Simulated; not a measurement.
C3H9BS: results and run times by method

C3H9BS (SMILES BCC(C)S) has 14 atoms, and is taken here as neutral and with spin multiplicity 1. A run at the CCSD(T)/def2-SVP level (119 basis functions) needed 5.4 s, on 2 threads of an Intel Xeon 6975P-C (Granite Rapids). Every run below took under ten seconds.

Neighbour distances include: C–S 1.85 Å, C–C 1.52 to 1.53 Å, B–C 1.56 Å, S–H 1.35 Å. Single points, computed with an electronic-structure code. Each run used 2 threads of an Intel Xeon 6975P-C (Granite Rapids).

Method   Basis                       Energy (hartree)  Correlation energy (hartree)  Wall time  Notes
MP2      def2-TZVPP (292 functions)  −541.90939        −0.80856                      5.4 s      9 frozen orbitals
CCSD(T)  def2-SVP (119 functions)    −541.55125        −0.74335                      5.4 s      9 frozen orbitals

No ratio is drawn from the two times, since the runs differ in settings.

Another geometry was used too. Neighbour distances include: C–S 1.84 Å, C–C 1.52 Å, B–C 1.57 Å, S–H 1.33 Å. Single point, computed with an electronic-structure code. Settings: def2-SVP (119 functions); no search from other starts. r²SCAN-D4 took 1.1 s on 2 threads of an Intel Xeon 6975P-C (Granite Rapids). Result: energy −542.39467 hartree, HOMO–LUMO gap 3.48 eV.

The CCSD(T)/def2-SVP run was launched with:
    dft run input.yaml --threads 2 --pin off --max-ram 5220MiB --events-out events.jsonl --progress --plain --runs-dir runs

Times are wall-clock times, each measured once on a host shared with other jobs, which makes it rough. The program was a development build of December 2026, and later builds may differ in speed. Unless noted, its times include a search for a lower state from other starts. The results hold for the settings shown, and need not be converged.
